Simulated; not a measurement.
# CHNP at 3 levels of theory: results, times and hardware

CHNP (SMILES N=C=[P]) has 4 atoms, and is taken here as neutral and with spin multiplicity 2. A run at the CCSD(T)/def2-TZVPP level (118 basis functions) needed 37 s, on 1 thread of an Arm Neoverse N1.

Neighbour distances: C–P 1.62 Å, C–N 1.22 Å, N–H 1.01 Å. Single points, computed with an electronic-structure code. Settings: unrestricted. Each run used 1 thread of an Arm Neoverse N1.

| Method | Basis | Energy (hartree) | Wall time | Notes |
| --- | --- | --- | --- | --- |
| r²SCAN-D4 | def2-SVP (51 functions) | −434.48302 | 3.6 s | no search from other starts |
| HF | STO-3G (20 functions) | −428.54417 | 0.57 s |  |

No cost ratio is given, since the runs differ in settings. ⟨S²⟩ of the unrestricted determinant reaches 1.44, against 0.75 for a pure spin state.

Another geometry was used too. Neighbour distances: C–P 1.64 Å, C–N 1.23 Å, N–H 1.02 Å. Single point, computed with an electronic-structure code. Settings: def2-TZVPP (118 functions); unrestricted. CCSD(T) (7 frozen orbitals) took 37 s on 1 thread of an Arm Neoverse N1. Result: energy −434.13200 hartree, correlation energy −0.50752 hartree.

⟨S²⟩ of the unrestricted determinant reaches 1.10, against 0.75 for a pure spin state. The T1 diagnostic reaches 0.052, so coupled cluster is less dependable here than usual.

The CCSD(T)/def2-TZVPP run was launched with `dft run input.yaml --threads 1 --pin off --max-ram 2610MiB --events-out events.jsonl --progress --plain --runs-dir runs`.

Times are wall-clock times, each measured once on a shared host, where other jobs can slow it. The program was a development build of December 2026, and later builds may differ in speed. Unless noted, its times include a search for a lower state from other starts. Results belong to these settings; their convergence is not shown here.
